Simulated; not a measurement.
# C10H24O2Si at 2 levels of theory: results, times and hardware

C10H24O2Si has 37 atoms, and is taken here with a charge of +1 and with spin multiplicity 2. A run at the PBE0-D4/def2-SVP level (306 basis functions) took 29 s, on 4 threads of an Intel Xeon 6975P-C (Granite Rapids), building on an earlier run. Every run below took under a minute.

Neighbour distances include: Si–O 1.67 to 1.68 Å, Si–C 1.89 Å, C–O 1.44 to 1.45 Å, C–C 1.52 to 1.55 Å. Single points, run with an electronic-structure code. Settings: def2-SVP (306 functions); unrestricted; no search from other starts; started from an earlier run. Each run used 4 threads of an Intel Xeon 6975P-C (Granite Rapids).
- PBE-D4: 7.5 s; energy −833.94473 hartree
- PBE0-D4: 29 s; energy −834.03711 hartree

No ratio is drawn from the two times, because of a start from an earlier run.

The PBE0-D4 run was launched with `dft run in.yaml --threads 4 --pin off --events-out ev --progress --plain --max-ram 6963MiB`.

Times are wall-clock times, each measured once on a host shared with other jobs, which makes it rough. The times of the program are those of a development build of December 2026. Results belong to these settings; their convergence is not shown here.
